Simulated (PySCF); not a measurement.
# C5H7F3N2: results and run times by method

C5H7F3N2 (SMILES CC(C)=NN=CC(F)(F)F) has 17 atoms, and is taken here as neutral and with spin multiplicity 1. An NMR calculation at the PBE0/pcSseg-1 level (205 basis functions) took 37 s in PySCF, on 1 thread of an Arm Neoverse V2. Every run below took under a minute.

Neighbour distances include: C–F 1.32 to 1.34 Å, N–N 1.34 Å, C–N 1.27 to 1.28 Å, C–C 1.49 to 1.50 Å. NMR calculations, computed with PySCF 2.14.0 (with in-house routines). Settings: pcSseg-1 (205 functions); density fitting. Hardware for each run: 1 thread of an Arm Neoverse V2.

| Method | Mean C shielding (ppm) | Mean H shielding (ppm) | HOMO–LUMO gap (eV) | Wall time | Notes |
| --- | --- | --- | --- | --- | --- |
| CAM-B3LYP | 86.9 | 28.75 | 8.64 | 50 s |  |
| PBE0 | 88.5 | 28.49 | 6.09 | 37 s | continuum solvent, dimethylsulfoxide |

No ratio is drawn from the two times, since the runs differ in settings.

Times are wall-clock times, each measured once on a shared host, where other jobs can slow it. The results hold for the settings shown, and need not be converged.
